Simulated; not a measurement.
# CH2Cl2Si at 6 levels of theory: results, times and hardware

CH2Cl2Si has 6 atoms, and is taken here as neutral and with spin multiplicity 1. A run at the CCSD(T)/def2-TZVPP level (185 basis functions) needed 33 s, on 2 threads of an Intel Xeon Platinum 8259CL (Cascade Lake). Every run below took under a minute.

Neighbour distances include: Si–Cl 2.13 Å, C–Cl 1.75 Å, Si–C 1.78 Å, Cl–H 1.32 Å. Single points, computed with an electronic-structure code. Settings: def2-TZVPP (185 functions). Each run used 2 threads of an Intel Xeon Platinum 8259CL (Cascade Lake).
- PBE-D4: 2.0 s; energy −1248.59241 hartree
- r²SCAN-D4: 4.0 s; energy −1249.04443 hartree
- B3LYP-D4: 3.3 s; energy −1249.21506 hartree
- PBE0-D4: 3.5 s; energy −1248.68787 hartree, HOMO–LUMO gap 4.80 eV
- ωB97M-V: 8.5 s; energy −1249.07360 hartree
- CCSD(T) (16 frozen orbitals): 33 s; energy −1247.63873 hartree, correlation energy −0.74085 hartree

With matching settings and hardware, r²SCAN-D4 took about 2.0 times as long as PBE-D4, ωB97M-V about 4.3 times and CCSD(T) about 16 times.

The CCSD(T) run was launched with `dft run in.yaml --threads 2 --pin off --events-out ev --progress --plain --max-ram 4352MiB`.

Times are wall-clock times, each measured once on a shared host, where other jobs can slow it. The program was a development build of December 2026, and later builds may differ in speed. Unless noted, its times include a search for a lower state from other starts. The results hold for the settings shown, and need not be converged.
